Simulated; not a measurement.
# The cost of calculations on C3H10N2Si

C3H10N2Si (SMILES CC1CN[SiH]1N) has 16 atoms, and is taken here as neutral and with spin multiplicity 3, which need not be its ground state. A run at the PBE0/def2-SVPD level (204 basis functions) needed 26 s, on 4 threads of an Arm Neoverse V2. Every run below took under a minute.

Neighbour distances include: Si–N 1.72 to 1.73 Å, Si–C 1.92 Å, C–N 1.47 Å, C–C 1.53 to 1.56 Å. Single point, computed with an electronic-structure code. Settings: def2-SVPD (204 functions); unrestricted. PBE0 took 26 s on 4 threads of an Arm Neoverse V2. Result: energy −518.52981 hartree.

Another geometry was used too. Neighbour distances include: Si–N 1.72 Å, Si–C 1.93 Å, C–N 1.46 Å, C–C 1.52 to 1.54 Å. Single point, computed with an electronic-structure code. Settings: def2-SVP (138 functions); unrestricted; no search from other starts. r²SCAN-D4 took 3.9 s on 4 threads of an Arm Neoverse V2. Result: energy −518.72117 hartree.

The PBE0/def2-SVPD run was launched with `dft run input.yaml --threads 4 --pin off --max-ram 7830MiB --events-out events.jsonl --progress --plain --runs-dir runs`.

Each time is the wall time of a single run on a shared host, where other jobs can slow it. The times of the program are those of a development build of December 2026. Unless noted, its times include a search for a lower state from other starts. Results belong to these settings; their convergence is not shown here.
